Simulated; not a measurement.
# Timings for Ga2H4S2F2: HF and r²SCAN

Ga2H4S2F2 (SMILES [F][GaH-]=[S+][GaH-]([F])[SH2+]) has 10 atoms, and is taken here as neutral and with spin multiplicity 1. A run at the r²SCAN-D4/def2-SVP level (148 basis functions) took 3.6 s, on 2 threads of an Arm Neoverse V2. Every run below took under ten seconds.

Neighbour distances: Ga–S 2.21 to 2.59 Å, Ga–F 1.76 to 1.78 Å, Ga–H 1.54 Å, S–H 1.34 Å. Single points, run with an electronic-structure code. Each one ran with 2 threads of an Arm Neoverse V2.
- r²SCAN-D4 (def2-SVP, 148 functions; no search from other starts): 3.6 s; energy −4847.30342 hartree, HOMO–LUMO gap 4.41 eV
- HF (STO-3G, 68 functions): 0.78 s; energy −4786.58301 hartree

No cost ratio is given, since the runs differ in settings.

The r²SCAN-D4/def2-SVP run was launched with `dft run input.yaml --threads 2 --pin off --max-ram 6090MiB --events-out events.jsonl --progress --plain --runs-dir runs`.

Times are wall-clock times, each measured once on a shared host, where other jobs can slow it. The times of the program are those of a development build of December 2026. Unless noted, its times include a search for a lower state from other starts. Results belong to these settings; their convergence is not shown here.
